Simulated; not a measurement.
# How long does r²SCAN take for CH2BN?

CH2BN (SMILES [BH]C#[NH+]) has 5 atoms, and is taken here with a charge of +1 and with spin multiplicity 2. A run at the r²SCAN-D4/def2-SVP level (52 basis functions) took 6.9 s, on 1 thread of an Arm Neoverse V2. Every run below took under ten seconds.

Neighbour distances: C–N 1.17 Å, B–C 1.43 Å, N–H 1.01 Å, B–H 1.15 Å. Single points, computed with an electronic-structure code. Settings: unrestricted. Each run used 1 thread of an Arm Neoverse V2.
- r²SCAN-D4 (def2-SVP, 52 functions; no search from other starts): 6.9 s; energy −118.32817 hartree
- HF (STO-3G, 17 functions): 0.36 s; energy −116.32366 hartree

No cost ratio is given, since the runs differ in settings. ⟨S²⟩ of the unrestricted determinant reaches 0.97, against 0.75 for a pure spin state.

The r²SCAN-D4/def2-SVP run was launched with `dft run input.yaml --threads 1 --pin off --max-ram 2610MiB --events-out events.jsonl --progress --plain --runs-dir runs`.

Times are wall-clock times, each measured once on a host shared with other jobs, which makes it rough. The program was a development build of December 2026, and later builds may differ in speed. Unless noted, its times include a search for a lower state from other starts. Results belong to these settings; their convergence is not shown here.
